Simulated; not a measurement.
# Timings for CH2Al: PBE, CCSD(T) and more

CH2Al has 4 atoms, and is taken here as neutral and with spin multiplicity 6, which need not be its ground state. A run at the CCSD(T)/def2-QZVPP level (187 basis functions) took 16 s, on 4 threads of an Arm Neoverse V1. Every run below took under five minutes.

Neighbour distances: Al–C 1.95 Å, C–H 1.09 Å. Single points, run with an electronic-structure code.

| Method | Basis | Energy (hartree) | Correlation energy (hartree) | Dipole (D) | Wall time | Hardware | Notes |
| --- | --- | --- | --- | --- | --- | --- | --- |
| LDA | cc-pVDZ (42 functions) | −279.87283 | – | – | 0.48 s | 1 thread, Arm Neoverse V1 | unrestricted |
| PBE | cc-pVDZ (42 functions) | −281.13427 | – | – | 0.93 s | 1 thread, Arm Neoverse V1 | unrestricted |
| r²SCAN | cc-pVDZ (42 functions) | −281.29445 | – | 4.23 | 2.6 s | 1 thread, Arm Neoverse V1 | unrestricted; also forces |
| HF | cc-pVDZ (42 functions) | −280.64514 | – | – | 0.24 s | 1 thread, Arm Neoverse V1 | unrestricted |
| B3LYP | cc-pVDZ (42 functions) | −281.34228 | – | – | 1.3 s | 1 thread, Arm Neoverse V1 | unrestricted |
| HSE06 | cc-pVDZ (42 functions) | −281.16415 | – | – | 1.5 s | 1 thread, Arm Neoverse V1 | unrestricted |
| PBE0 | cc-pVDZ (42 functions) | −281.17293 | – | 4.29 | 1.4 s | 1 thread, Arm Neoverse V1 | unrestricted; also forces |
| B2PLYP | cc-pVDZ (42 functions) | −281.15912 | – | – | 1.4 s | 1 thread, Arm Neoverse V1 | 6 frozen orbitals; unrestricted |
| RPA@PBE | cc-pVDZ (42 functions) | −280.87739 | −0.24479 | – | 1.1 s | 1 thread, Arm Neoverse V1 | 6 frozen orbitals; unrestricted |
| MRCISD+Q(9,8) | 6-31G (26 functions) | −280.68852 | – | – | 1.8 s | 1 thread, Arm Neoverse V1 | restricted open-shell; no search from other starts |
| CCSD | cc-pVDZ (42 functions) | −280.77969 | −0.13456 | – | 1.2 s | 1 thread, Arm Neoverse V1 | 6 frozen orbitals; unrestricted |
| CCSD(T) | cc-pVDZ (42 functions) | −280.78217 | −0.13703 | – | 1.8 s | 1 thread, Arm Neoverse V1 | 6 frozen orbitals; unrestricted; no search from other starts; also forces |
| CCSD(T) | def2-TZVPP (101 functions) | −280.83186 | −0.16668 | – | 2.7 s | 1 × NVIDIA H100 + 2 threads, AMD EPYC 7R13 (Zen 3) | 6 frozen orbitals; unrestricted |
| CCSD(T) | def2-QZVPP (187 functions) | −280.85016 | −0.17530 | – | 16 s | 4 threads, Arm Neoverse V1 | 6 frozen orbitals; unrestricted |
| CCSDT(Q) | cc-pVDZ (42 functions) | −280.78282 | −0.13767 | – | 9.5 s | 1 thread, Arm Neoverse V1 | 6 frozen orbitals; unrestricted |
| full CI | 6-31G (26 functions) | −280.68455 | – | – | 75 s | 1 thread, Arm Neoverse V2 | 6 frozen orbitals; restricted open-shell |

No ratio to PBE/cc-pVDZ is drawn for the higher levels, because of different hardware or settings or searches for a lower state.

The CCSD(T)/def2-QZVPP run was launched with `dft run in.yaml --threads 4 --pin off --events-out ev --progress --plain --max-ram 9574MiB`.

Times are wall-clock times, each measured once on a shared host, where other jobs can slow it. Other jobs may have used the GPU too. The program was a development build of December 2026, and later builds may differ in speed. Unless noted, its times include a search for a lower state from other starts. Results belong to these settings; their convergence is not shown here.
